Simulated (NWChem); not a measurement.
# CH4Cl2NTa at 2 levels of theory: results, times and hardware

CH4Cl2NTa (SMILES [CH3][Ta](=[NH])([Cl])[Cl]) has 9 atoms, and is taken here as neutral and with spin multiplicity 1. A run at the PBE0/def2-SVP level (116 basis functions) needed 57 s in NWChem, on 1 thread of an AMD EPYC 7R43 (Zen 3).

Neighbour distances include: Ta–Cl 2.30 Å, Ta–N 1.75 Å, Ta–C 2.14 Å, N–H 1.01 Å. Single points with forces, computed with NWChem 7.3.0. Settings: def2-SVP (116 functions); core potential. Hardware for each run: 1 thread of an AMD EPYC 7R43 (Zen 3).

| Method | Energy (hartree) | HOMO–LUMO gap (eV) | Dipole (D) | Wall time |
| --- | --- | --- | --- | --- |
| HF | −1069.82775 | – | 1.44 | 66 s |
| PBE0 | −1072.06747 | 6.25 | 1.54 | 57 s |

No cost ratio is given, since the runs differ in settings.

The PBE0 run was launched with `nwchem ch4cl2nta.nw > ch4cl2nta.out`.

Times are wall-clock times, each measured once on a host shared with other jobs, which makes it rough. The results hold for the settings shown, and need not be converged.
